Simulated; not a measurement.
# How long does PBE0 take for ZrH4O3ClF?

ZrH4O3ClF has 10 atoms, and is taken here as neutral and with spin multiplicity 1. A geometry optimisation at the PBE0-D4/def2-SVP level (125 basis functions) needed 2.2 min, on 4 threads of an Intel Xeon Platinum 8175M (Skylake).

Neighbour distances at the start: Zr–F 1.91 Å, Zr–O 1.91 to 2.03 Å, Cl–H 1.34 Å, O–H 0.96 Å. No bond of normal length joins ZrH3O3F and HCl, which come within 2.20 Å. Geometry optimisation, computed with an electronic-structure code. Settings: def2-SVP (125 functions); core potential. PBE0-D4 took 2.2 min on 4 threads of an Intel Xeon Platinum 8175M (Skylake). Result: energy −834.60989 hartree, dipole 1.38 D.

Neighbour distances at the start: Zr–F 1.97 Å, Zr–O 1.94 Å, Cl–H 1.34 Å, O–H 0.97 Å. No bond of normal length joins ZrH3O3F and HCl, which come within 2.11 Å. Geometry optimisation, computed with an electronic-structure code. Settings: def2-SVP (125 functions); core potential. BLYP-D4 took 30 s on 4 threads of an Arm Neoverse V1. Result: energy −835.00873 hartree, dipole 3.46 D.

The PBE0-D4 run was launched with `dft run input.yaml --threads 4 --pin off --max-ram 5120MiB --backend cpu --events-out ev --progress --plain --runs-dir out`.

Each time is the wall time of a single run on a shared host, where other jobs can slow it. The times of the program are those of a development build of December 2026. Unless noted, its times include a search for a lower state from other starts. Results belong to these settings; their convergence is not shown here.
